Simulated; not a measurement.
# CH6BNSe at 2 levels of theory: results, times and hardware

CH6BNSe (SMILES CBN[SeH]) has 10 atoms, and is taken here as neutral and with spin multiplicity 1. A run at the r²SCAN-D4/def2-SVP level (104 basis functions) finished in 1.7 s, on 2 threads of an Arm Neoverse V1. Every run below took under ten seconds.

Neighbour distances include: N–Se 1.86 Å, B–N 1.39 Å, B–C 1.58 Å, Se–H 1.46 Å. Single points, run with an electronic-structure code. Each one ran with 2 threads of an Arm Neoverse V1.
- r²SCAN-D4 (def2-SVP, 104 functions; no search from other starts): 1.7 s; energy −2522.42890 hartree
- HF (STO-3G, 39 functions): 0.18 s; energy −2492.60361 hartree

No cost ratio is given, since the runs differ in settings.

The r²SCAN-D4/def2-SVP run was launched with `dft run input.yaml --threads 2 --pin off --max-ram 4350MiB --events-out events.jsonl --progress --plain --runs-dir runs`.

Times are wall-clock times, each measured once on a host shared with other jobs, which makes it rough. The program was a development build of December 2026, and later builds may differ in speed. Unless noted, its times include a search for a lower state from other starts. The results hold for the settings shown, and need not be converged.
